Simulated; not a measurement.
# Timings for C7H7Br: r²SCAN, CCSD(T) and more

C7H7Br (SMILES C=CC1=CC=C(Br)C1) has 15 atoms, and is taken here as neutral and with spin multiplicity 1. A run at the CCSD(T)/def2-SVP level (165 basis functions) needed 4.3 min, on 2 threads of an Intel Xeon at 2.5 GHz (Skylake/Cascade Lake).

Neighbour distances: C–Br 1.88 Å, C–C 1.35 to 1.51 Å, C–H 1.09 to 1.10 Å. Single points, run with an electronic-structure code. Each one ran with 2 threads of an Intel Xeon at 2.5 GHz (Skylake/Cascade Lake).
- MP2 (def2-TZVPP, 363 functions; 16 frozen orbitals): 82 s; energy −2843.00280 hartree, correlation energy −1.39425 hartree
- CCSD(T) (def2-SVP, 165 functions; 16 frozen orbitals): 4.3 min; energy −2842.25337 hartree, correlation energy −1.25413 hartree

No ratio is drawn from the two times, since the runs differ in settings.

Another geometry was used too. Neighbour distances: C–Br 1.88 Å, C–C 1.33 to 1.50 Å, C–H 1.07 to 1.09 Å. Single point, run with an electronic-structure code. Settings: def2-SVP (165 functions); no search from other starts. r²SCAN-D4 took 9.0 s on 2 threads of an Intel Xeon at 2.5 GHz (Skylake/Cascade Lake). Result: energy −2844.38540 hartree, HOMO–LUMO gap 2.95 eV.

The CCSD(T)/def2-SVP run was launched with `dft run input.yaml --threads 2 --pin off --max-ram 5220MiB --events-out events.jsonl --progress --plain --runs-dir runs`.

Each time is the wall time of a single run on a host shared with other jobs, which makes it rough. The times of the program are those of a development build of December 2026. Unless noted, its times include a search for a lower state from other starts. Results belong to these settings; their convergence is not shown here.
